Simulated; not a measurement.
# What PBE and CCSD(T) cost for ZnSiH6O

ZnSiH6O has 9 atoms, and is taken here as neutral and with spin multiplicity 1. A run at the CCSD(T)/def2-TZVPP level (221 basis functions) needed 51 s, on 4 threads of an Arm Neoverse V2.

Neighbour distances: Zn–O 1.79 Å, Zn–H 1.52 Å, Si–H 1.48 to 1.50 Å, O–H 0.96 Å. No bond of normal length joins ZnH2O and SiH4, which come within 2.38 Å. The geometry need not be a minimum. Single points, computed with an electronic-structure code. Each run used 4 threads of an Arm Neoverse V2.

| Method | Basis | Energy (hartree) | Correlation energy (hartree) | HOMO–LUMO gap (eV) | Wall time | Notes |
| --- | --- | --- | --- | --- | --- | --- |
| BLYP-D4 | def2-TZVPP (221 functions) | −2147.82581 | – | – | 1.3 s |  |
| PBE-D4 | def2-TZVPP (221 functions) | −2147.24534 | – | – | 1.3 s |  |
| B97M-V | def2-TZVPP (221 functions) | −2147.30108 | – | – | 5.5 s |  |
| r²SCAN-D4 | def2-TZVPP (221 functions) | −2147.67295 | – | – | 2.4 s |  |
| HF | STO-3G (38 functions) | −2120.09093 | – | – | 0.20 s |  |
| B3LYP-D4 | def2-TZVPP (221 functions) | −2147.84548 | – | – | 1.6 s |  |
| PBE0-D4 | def2-TZVPP (221 functions) | −2147.29481 | – | 7.92 | 1.8 s |  |
| ωB97M-V | def2-TZVPP (221 functions) | −2147.59035 | – | – | 5.0 s |  |
| B2PLYP | def2-TZVPP (221 functions) | −2147.29761 | – | – | 3.2 s | 15 frozen orbitals |
| MP2 | def2-QZVPP (407 functions) | −2146.15918 | −0.98085 | – | 10 s | 15 frozen orbitals |
| RPA@PBE | def2-TZVPP (221 functions) | −2146.40746 | −1.35820 | – | 2.9 s | 15 frozen orbitals |
| CCSD(T) | def2-TZVPP (221 functions) | −2146.05194 | −0.92902 | – | 51 s | 15 frozen orbitals |

On like hardware and at like settings, B2PLYP/def2-TZVPP took about 2.4 times as long as PBE-D4/def2-TZVPP, RPA@PBE/def2-TZVPP about 2.2 times and CCSD(T)/def2-TZVPP about 39 times. No ratio to PBE-D4/def2-TZVPP is drawn for MP2/def2-QZVPP, since the runs differ in settings.

The CCSD(T)/def2-TZVPP run was launched with `dft run in.yaml --threads 4 --pin off --events-out ev --progress --plain --max-ram 9574MiB`.

Each time is the wall time of a single run on a shared host, where other jobs can slow it. The times of the program are those of a development build of December 2026. Unless noted, its times include a search for a lower state from other starts. Results belong to these settings; their convergence is not shown here.
